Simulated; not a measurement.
# How long does PBE0 take for Pd3Au?

Pd3Au has 4 atoms, and is taken here with a charge of −1 and with spin multiplicity 1. A run at the PBE0-D4/def2-TZVPD level (163 basis functions) needed 13 s, on 2 threads of an AMD EPYC 7R13 (Zen 3), building on an earlier run.

Neighbour distances: Pd–Au 2.74 Å, Pd–Pd 2.64 Å. Single points, run with an electronic-structure code. Settings: def2-TZVPD (163 functions); no search from other starts; core potential; started from an earlier run. Hardware for each run: 2 threads of an AMD EPYC 7R13 (Zen 3).

| Method | Energy (hartree) | HOMO–LUMO gap (eV) | Wall time |
| --- | --- | --- | --- |
| PBE-D4 | −519.70758 | – | 8.5 s |
| r²SCAN-D4 | −519.76767 | – | 60 s |
| PBE0-D4 | −519.53094 | 1.44 | 13 s |

No ratio to PBE-D4 is drawn for r²SCAN-D4 or PBE0-D4, because of a start from an earlier run. The highest filled level lies above zero in at least one run, where the extra charge is then held only by the finite basis.

The PBE0-D4 run was launched with `dft run in.yaml --threads 2 --pin off --events-out ev --progress --plain --max-ram 4352MiB`.

Each time is the wall time of a single run on a host shared with other jobs, which makes it rough. The times of the program are those of a development build of December 2026. Results belong to these settings; their convergence is not shown here.
